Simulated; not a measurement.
C5H4F3NO at 3 levels of theory: results, times and hardware

C5H4F3NO (SMILES Nc1cc(C(F)(F)F)co1) has 14 atoms, and is taken here as neutral and with spin multiplicity 1. A run at the CCSD(T)/def2-SVP level (160 basis functions) needed 2.8 min, on 2 threads of an Arm Neoverse V2. Every run below took under five minutes.

Neighbour distances include: C–F 1.35 Å, C–O 1.36 to 1.37 Å, C–N 1.37 Å, C–C 1.36 to 1.48 Å. Single points, run with an electronic-structure code. Each one ran with 2 threads of an Arm Neoverse V2.

Method   Basis                       Energy (hartree)  Correlation energy (hartree)  Wall time  Notes
MP2      def2-TZVPP (366 functions)  −621.50072        −1.96070                      30 s       10 frozen orbitals
CCSD(T)  def2-SVP (160 functions)    −620.42434        −1.62517                      2.8 min    10 frozen orbitals

No cost ratio is given, since the runs differ in settings.

Another geometry was used too. Neighbour distances include: C–F 1.34 to 1.35 Å, C–O 1.35 Å, C–N 1.37 Å, C–C 1.36 to 1.48 Å. Single point, run with an electronic-structure code. Settings: def2-SVP (160 functions); no search from other starts. r²SCAN-D4 took 4.5 s on 2 threads of an Arm Neoverse V2. Result: energy −621.66975 hartree, HOMO–LUMO gap 4.41 eV.

The CCSD(T)/def2-SVP run was launched with:
    dft run input.yaml --threads 2 --pin off --max-ram 5220MiB --events-out events.jsonl --progress --plain --runs-dir runs

Times are wall-clock times, each measured once on a host shared with other jobs, which makes it rough. The program was a development build of December 2026, and later builds may differ in speed. Unless noted, its times include a search for a lower state from other starts. The results hold for the settings shown, and need not be converged.
